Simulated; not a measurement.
# How long does CCSD(T) take for Mg2HOCl?

Mg2HOCl has 5 atoms, and is taken here as neutral and with spin multiplicity 1. A run at the CCSD(T)/def2-TZVPP level (151 basis functions) took 52 s, on 2 threads of an Arm Neoverse V2.

Neighbour distances: Mg–Cl 2.19 Å, Mg–O 1.78 to 1.79 Å, Mg–H 1.70 Å. Single points, computed with an electronic-structure code. Settings: def2-TZVPP (151 functions). Each one ran with 2 threads of an Arm Neoverse V2.
- PBE-D4: 1.6 s; energy −935.85782 hartree
- r²SCAN-D4: 4.1 s; energy −936.25819 hartree
- B3LYP-D4: 2.5 s; energy −936.44171 hartree
- PBE0-D4: 2.5 s; energy −935.92922 hartree, HOMO–LUMO gap 6.29 eV
- ωB97M-V: 9.0 s; energy −936.31153 hartree
- CCSD(T) (8 frozen orbitals): 52 s; energy −935.24162 hartree, correlation energy −0.88223 hartree

At the same numerical settings on the same kind of machine, r²SCAN-D4 took about 2.5 times as long as PBE-D4, ωB97M-V about 5.5 times and CCSD(T) about 32 times.

The CCSD(T) run was launched with `dft run in.yaml --threads 2 --pin off --events-out ev --progress --plain --max-ram 4352MiB`.

Each time is the wall time of a single run on a host shared with other jobs, which makes it rough. The times of the program are those of a development build of December 2026. Unless noted, its times include a search for a lower state from other starts. The results hold for the settings shown, and need not be converged.
